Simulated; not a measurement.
CH8AlNO: results and run times by method

CH8AlNO has 12 atoms, and is taken here as neutral and with spin multiplicity 1. A run at the CCSD(T)/def2-TZVPP level (247 basis functions) needed 34 s, on 4 threads of an AMD EPYC 9R45 (Zen 5).

Neighbour distances include: Al–O 1.71 Å, Al–N 1.89 Å, Al–C 1.95 Å, Al–H 1.80 to 1.83 Å. The geometry comes from a search for a transition state. Single points, run with an electronic-structure code. Each run used 4 threads of an AMD EPYC 9R45 (Zen 5).

Method     Basis                       Energy (hartree)  Correlation energy (hartree)  HOMO–LUMO gap (eV)  Wall time  Notes
LDA        def2-TZVPP (247 functions)  −413.00205        –                             –                   0.50 s
PBE-D4     def2-TZVPP (247 functions)  −415.11788        –                             –                   0.70 s
B97M-V     def2-TZVPP (247 functions)  −415.37117        –                             –                   2.5 s
r²SCAN-D4  def2-TZVPP (247 functions)  −415.34408        –                             –                   1.2 s
HF         STO-3G (32 functions)       −408.62849        –                             –                   0.10 s
B3LYP-D4   def2-TZVPP (247 functions)  −415.50520        –                             –                   0.95 s
PBE0-D4    def2-TZVPP (247 functions)  −415.15146        –                             7.74                1.0 s
ωB97M-V    def2-TZVPP (247 functions)  −415.35853        –                             –                   2.5 s
PBE-QIDH   def2-TZVPP (247 functions)  −415.03692        –                             –                   1.9 s      8 frozen orbitals
MP2        def2-QZVPP (481 functions)  −414.70619        −0.81953                      –                   7.0 s      8 frozen orbitals
RPA@PBE    def2-TZVPP (247 functions)  −415.07650        −1.25214                      –                   2.2 s      8 frozen orbitals
CCSD(T)    def2-TZVPP (247 functions)  −414.69762        −0.82749                      –                   34 s       8 frozen orbitals

On like hardware and at like settings, PBE-QIDH/def2-TZVPP took about 0.74 times as long as B97M-V/def2-TZVPP, RPA@PBE/def2-TZVPP about 0.90 times and CCSD(T)/def2-TZVPP about 14 times. A ratio under one can come from fewer iterations or a quieter host. No ratio to B97M-V/def2-TZVPP is drawn for B3LYP-D4/def2-TZVPP or MP2/def2-QZVPP, because of different settings or a very short run.

The CCSD(T)/def2-TZVPP run was launched with:
    dft run in.yaml --threads 4 --pin off --events-out ev --progress --plain --max-ram 9574MiB

Each time is the wall time of a single run on a shared host, where other jobs can slow it. The times of the program are those of a development build of December 2026. Unless noted, its times include a search for a lower state from other starts. Results belong to these settings; their convergence is not shown here.
